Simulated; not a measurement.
# C6H18AlP at 3 levels of theory: results, times and hardware

C6H18AlP has 26 atoms, and is taken here as neutral and with spin multiplicity 3, which need not be its ground state. A run at the PBE0-D4/def2-TZVP level (368 basis functions) took 2.6 min, on 4 threads of an Intel Xeon Platinum 8259CL (Cascade Lake). Every run below took under five minutes.

Neighbour distances include: Al–P 2.59 Å, Al–C 1.99 Å, C–C 1.53 Å, P–H 1.42 Å. Single points, run with an electronic-structure code. Settings: def2-TZVP (368 functions); unrestricted; no search from other starts. Each run used 4 threads of an Intel Xeon Platinum 8259CL (Cascade Lake).
- PBE-D4 (started from an earlier run): 32 s; energy −822.54216 hartree
- r²SCAN-D4 (started from an earlier run): 56 s; energy −822.96184 hartree
- PBE0-D4: 2.6 min; energy −822.62775 hartree

No ratio to PBE-D4 is drawn for r²SCAN-D4 or PBE0-D4, because of different settings or a start from an earlier run.

The PBE0-D4 run was launched with `dft run in.yaml --threads 4 --pin off --events-out ev --progress --plain --max-ram 6963MiB`.

Times are wall-clock times, each measured once on a host shared with other jobs, which makes it rough. The program was a development build of December 2026, and later builds may differ in speed. The results hold for the settings shown, and need not be converged.
